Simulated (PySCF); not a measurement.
# What WP04 and PBE0 cost for C5H7F5O

C5H7F5O (SMILES COC(C)C(F)(F)C(F)(F)F) has 18 atoms, and is taken here as neutral and with spin multiplicity 1. An NMR calculation at the PBE0/pcSseg-1 level (222 basis functions) finished in 28 s in PySCF, on 2 threads of an Intel Xeon Platinum 8488C (Sapphire Rapids). Every run below took under five minutes.

Neighbour distances: C–F 1.33 to 1.35 Å, C–O 1.39 to 1.40 Å, C–C 1.51 to 1.54 Å, C–H 1.10 to 1.11 Å. NMR calculations, run with PySCF 2.14.0 (with in-house routines). Settings: density fitting. Each run used 2 threads of an Intel Xeon Platinum 8488C (Sapphire Rapids).

| Method | Basis | Mean C shielding (ppm) | Mean H shielding (ppm) | HOMO–LUMO gap (eV) | Wall time | Notes |
| --- | --- | --- | --- | --- | --- | --- |
| PBE0 | pcSseg-1 (222 functions) | 104.0 | 28.71 | 9.39 | 28 s | also field gradients |
| WP04 | pcSseg-2 (494 functions) | 86.1 | 29.06 | 8.50 | 87 s |  |

No ratio is drawn from the two times, since the runs differ in settings.

Each time is the wall time of a single run on a shared host, where other jobs can slow it. Results belong to these settings; their convergence is not shown here.
